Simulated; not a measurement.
# The cost of calculations on SnSiHCl

SnSiHCl (SMILES [SiH]#[Sn][Cl]) has 4 atoms, and is taken here as neutral and with spin multiplicity 1. A run at the r²SCAN-D4/def2-SVP level (67 basis functions) needed 3.6 s, on 1 thread of an Intel Xeon at 2.5 GHz (Skylake/Cascade Lake). Every run below took under ten seconds.

Neighbour distances: Sn–Cl 2.41 Å, Sn–Si 2.43 Å, Si–H 1.48 Å. Single points, computed with an electronic-structure code. Each one ran with 1 thread of an Intel Xeon at 2.5 GHz (Skylake/Cascade Lake).
- r²SCAN-D4 (def2-SVP, 67 functions; no search from other starts; core potential): 3.6 s; energy −964.33584 hartree, HOMO–LUMO gap 0.50 eV
- HF (STO-3G, 46 functions): 3.6 s; energy −6703.96983 hartree

No ratio is drawn from the two times, since the runs differ in settings. A busy host probably lengthened the run of HF/STO-3G.

The r²SCAN-D4/def2-SVP run was launched with `dft run input.yaml --threads 1 --pin off --max-ram 2610MiB --events-out events.jsonl --progress --plain --runs-dir runs`.

Times are wall-clock times, each measured once on a shared host, where other jobs can slow it. The program was a development build of December 2026, and later builds may differ in speed. Unless noted, its times include a search for a lower state from other starts. Results belong to these settings; their convergence is not shown here.
